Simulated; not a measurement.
P2 at 12 levels of theory: results, times and hardware

P2 has 2 atoms, and is taken here with a charge of +1 and with spin multiplicity 4, which need not be its ground state. A run at the CCSDT(Q)/cc-pVTZ level (68 basis functions) took 80 s, on 1 thread of an Arm Neoverse V1.

Neighbour distances: P–P 2.06 Å. Single points, run with an electronic-structure code.

Method    Basis                       Energy (hartree)  Correlation energy (hartree)  Wall time  Hardware                                            Notes
PBE       cc-pVTZ (68 functions)      −681.94853        –                             6.5 s      1 thread, Arm Neoverse V1                           unrestricted
r²SCAN    cc-pVTZ (68 functions)      −682.20614        –                             20 s       1 thread, Arm Neoverse V1                           unrestricted
HF        cc-pVTZ (68 functions)      −681.11983        –                             2.6 s      1 thread, Arm Neoverse V1                           unrestricted
B3LYP     cc-pVTZ (68 functions)      −682.29828        –                             2.6 s      1 thread, Arm Neoverse V1                           unrestricted
PBE0      cc-pVTZ (68 functions)      −682.00531        –                             2.6 s      1 thread, Arm Neoverse V1                           unrestricted
ωB97M-V   cc-pVTZ (68 functions)      −682.22744        –                             23 s       1 thread, Arm Neoverse V1                           unrestricted
B2PLYP    cc-pVTZ (68 functions)      −682.02021        –                             3.5 s      1 thread, Arm Neoverse V1                           10 frozen orbitals; unrestricted
MP2       6-31G (26 functions)        −681.03947        −0.05705                      0.42 s     1 thread, Arm Neoverse V2                           10 frozen orbitals; unrestricted
RPA@PBE   cc-pVTZ (68 functions)      −681.47837        −0.37892                      12 s       1 thread, Arm Neoverse V1                           10 frozen orbitals; unrestricted
CCSD(T)   cc-pVTZ (68 functions)      −681.34752        −0.22769                      11 s       1 thread, Arm Neoverse V1                           10 frozen orbitals; unrestricted
CCSD(T)   def2-QZVPP (140 functions)  −681.37082        −0.24166                      12 s       1 × NVIDIA H100 + 2 threads, AMD EPYC 7R13 (Zen 3)  10 frozen orbitals; unrestricted
CCSDT(Q)  cc-pVTZ (68 functions)      −681.34994        −0.23011                      80 s       1 thread, Arm Neoverse V1                           10 frozen orbitals; unrestricted
full CI   6-31G (26 functions)        −681.09039        –                             24 s       1 thread, Arm Neoverse V2                           10 frozen orbitals; restricted open-shell

No ratio to PBE/cc-pVTZ is drawn for the higher levels, because of different hardware or settings or searches for a lower state. CCSDT(Q)/cc-pVTZ lies 2.42 millihartree below CCSD(T)/cc-pVTZ.

Another geometry was used too. Neighbour distances: P–P 1.97 Å. Single points, computed with an electronic-structure code.

Method   Basis                   Energy (hartree)  Wall time  Hardware                                            Notes
PBE      cc-pVTZ (68 functions)  −681.93210        9.5 s      1 thread, Arm Neoverse V1                           unrestricted
full CI  cc-pVDZ (36 functions)  −681.27428        66 s       1 × NVIDIA H100 + 2 threads, AMD EPYC 7R13 (Zen 3)  10 frozen orbitals; restricted open-shell

No cost ratio is given, since the runs differ in hardware and settings.

The CCSDT(Q)/cc-pVTZ run was launched with:
    dft run in.yaml --threads 1 --pin off --events-out ev --progress --plain --max-ram 2393MiB

Each time is the wall time of a single run on a shared host, where other jobs can slow it. Other jobs may have used the GPU too. The program was a development build of December 2026, and later builds may differ in speed. Unless noted, its times include a search for a lower state from other starts. Results belong to these settings; their convergence is not shown here.
